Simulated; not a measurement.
# What PBE and HSE06 cost for CaBeS2

The system is a crystal of composition CaBeS2. A run at the HSE06 level (4 atoms, 6×6×4 k mesh) finished in 1.7 min, on 4 threads of an Arm Neoverse N1.

Cell: 4 atoms, space group P3m1, edges of 3.806, 3.806 and 6.646 Å, angles of 90°, 90° and 120°, 20.85 Å³ per atom. Single points with forces, stress and bands on a path, computed with an electronic-structure code. Settings: no spin polarisation. Each one ran with 4 threads of an Arm Neoverse N1.

| Method | Basis | k mesh | Gap (eV) | Pressure (GPa) | Largest force (eV/Å) | Wall time | Notes |
| --- | --- | --- | --- | --- | --- | --- | --- |
| PBE | PAW, 420 eV | 12×12×4 | 2.76 | 3.3 | 0.048 | 6.2 s |  |
| r²SCAN | PAW, 500 eV | 12×12×4 | 3.21 | 3.0 | 0.003 | 14 s |  |
| HSE06 | PAW, 420 eV | 6×6×4 | 3.80 | 2.8 | 0.030 | 1.7 min | also fields on a grid |

No ratio to PBE is drawn for r²SCAN or HSE06, since the runs differ in settings.

The HSE06 run was launched with `dft run input.yaml --threads 4 --pin off --max-ram 3686MiB --backend cpu --events-out ev --progress --plain --runs-dir out`.

Each time is the wall time of a single run on a host shared with other jobs, which makes it rough. The times of the program are those of a development build of December 2026. Gaps are read on the k mesh, which can miss the band edges. Results belong to these settings; their convergence is not shown here.
